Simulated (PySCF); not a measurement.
# Timings for InSiNH5Cl3: PBE, CCSD(T) and more

InSiNH5Cl3 has 11 atoms, and is taken here as neutral and with spin multiplicity 1. A run at the CCSD(T)/def2-SVP level (137 basis functions) needed 3.0 min in PySCF, on 2 threads of an Intel Xeon 6975P-C (Granite Rapids). Every run below took under five minutes.

Neighbour distances include: In–Cl 2.33 Å, In–N 2.29 Å, Si–N 1.79 Å, Si–H 1.47 to 1.48 Å. The geometry comes from a search for a transition state. Single points, run with PySCF 2.14.0. Settings: density fitting; core potential. Hardware for each run: 2 threads of an Intel Xeon 6975P-C (Granite Rapids).

| Method | Basis | Energy (hartree) | Correlation energy (hartree) | HOMO–LUMO gap (eV) | Dipole (D) | Wall time | Notes |
| --- | --- | --- | --- | --- | --- | --- | --- |
| PBE-D4 | def2-TZVPP (319 functions) | −1917.49148 | – | 4.69 | 5.50 | 37 s |  |
| SVWN5 | def2-TZVPP (319 functions) | −1911.88109 | – | 4.52 | 5.55 | 27 s |  |
| r²SCAN-D4 | def2-TZVPP (319 functions) | −1918.20200 | – | 5.30 | 5.62 | 64 s |  |
| B3LYP-D4 | def2-TZVPP (319 functions) | −1918.42762 | – | 6.42 | 5.62 | 34 s |  |
| PBE0-D4 | def2-TZVPP (319 functions) | −1917.64110 | – | 7.02 | 5.64 | 30 s |  |
| ωB97M-V | def2-TZVPP (319 functions) | −1918.10837 | – | 11.19 | 5.63 | 2.0 min |  |
| PBE-QIDH | def2-TZVPP (319 functions) | −1917.09272 | – | – | – | 29 s | 25 frozen orbitals |
| MP2 | def2-TZVPP (319 functions) | −1915.49853 | −1.19327 | – | – | 9.0 s | 25 frozen orbitals |
| CCSD(T) | def2-SVP (137 functions) | −1914.50301 | −0.84727 | – | – | 3.0 min | 25 frozen orbitals |

On like hardware and at like settings, ωB97M-V/def2-TZVPP took about 3.3 times as long as PBE-D4/def2-TZVPP, PBE-QIDH/def2-TZVPP about 0.80 times and MP2/def2-TZVPP about 0.25 times. A ratio under one can come from fewer iterations or a quieter host. No ratio to PBE-D4/def2-TZVPP is drawn for CCSD(T)/def2-SVP, since the runs differ in settings.

The CCSD(T)/def2-SVP run was launched with `python input.py`.

Times are wall-clock times, each measured once on a shared host, where other jobs can slow it. The results hold for the settings shown, and need not be converged.
